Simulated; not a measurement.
# C7H14 at 3 levels of theory: results, times and hardware

C7H14 has 21 atoms, and is taken here with a charge of −1 and with spin multiplicity 2. A run at the B3LYP-D4/def2-TZVPD level (385 basis functions) took 2.3 min, on 4 threads of an Arm Neoverse V1, building on an earlier run. Every run below took under five minutes.

Neighbour distances: C–C 1.52 to 1.53 Å, C–H 1.10 to 1.11 Å. Single points, computed with an electronic-structure code. Settings: def2-TZVPD (385 functions); unrestricted; no search from other starts. Each run used 4 threads of an Arm Neoverse V1.

| Method | Energy (hartree) | Wall time | Notes |
| --- | --- | --- | --- |
| PBE-D4 | −274.86868 | 62 s | started from an earlier run |
| B3LYP-D4 | −275.28319 | 2.3 min | started from an earlier run |
| PBE0-D4 | −274.91476 | 4.8 min |  |

No ratio to PBE-D4 is drawn for B3LYP-D4 or PBE0-D4, because of different settings or a start from an earlier run. The highest filled level lies above zero in at least one run, where the extra charge is then held only by the finite basis.

The B3LYP-D4 run was launched with `dft run in.yaml --threads 4 --pin off --events-out ev --progress --plain --max-ram 4787MiB`.

Each time is the wall time of a single run on a host shared with other jobs, which makes it rough. The times of the program are those of a development build of December 2026. The results hold for the settings shown, and need not be converged.
